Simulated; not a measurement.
# How long does CCSD(T) take for Zn3O3?

Zn3O3 has 6 atoms, and is taken here as neutral and with spin multiplicity 1. A run at the CCSD(T)/def2-SVP level (135 basis functions) needed 24 s, on 4 threads of an Arm Neoverse V2, building on an earlier run.

Neighbour distances: Zn–Zn 2.38 to 2.44 Å, Zn–O 2.14 to 2.26 Å, O–O 1.42 Å. Single points, run with an electronic-structure code. Settings: no search from other starts; started from an earlier run. Each one ran with 4 threads of an Arm Neoverse V2.
- PBE-D4 (def2-TZVP, 237 functions; also forces): 4.1 s; energy −5562.78604 hartree, HOMO–LUMO gap 1.30 eV, dipole 1.26 D
- r²SCAN-D4 (def2-TZVP, 237 functions): 8.0 s; energy −5563.63394 hartree, HOMO–LUMO gap 1.44 eV
- HF (def2-TZVP, 237 functions): 6.0 s; energy −5557.83893 hartree, HOMO–LUMO gap 6.10 eV
- PBE0-D4 (def2-TZVP, 237 functions): 9.5 s; energy −5562.79036 hartree, HOMO–LUMO gap 2.56 eV
- r²SCAN0-D4 (def2-TZVP, 237 functions): 11 s; energy −5563.45396 hartree, HOMO–LUMO gap 2.65 eV
- CCSD(T) (def2-SVP, 135 functions; 30 frozen orbitals): 24 s; energy −5558.29867 hartree, correlation energy −1.47341 hartree

No ratio to PBE-D4/def2-TZVP is drawn for the higher levels, since the runs differ in settings.

The CCSD(T)/def2-SVP run was launched with `dft run in.yaml --threads 4 --pin off --events-out ev --progress --plain --max-ram 4787MiB`.

Each time is the wall time of a single run on a shared host, where other jobs can slow it. The times of the program are those of a development build of December 2026. Results belong to these settings; their convergence is not shown here.
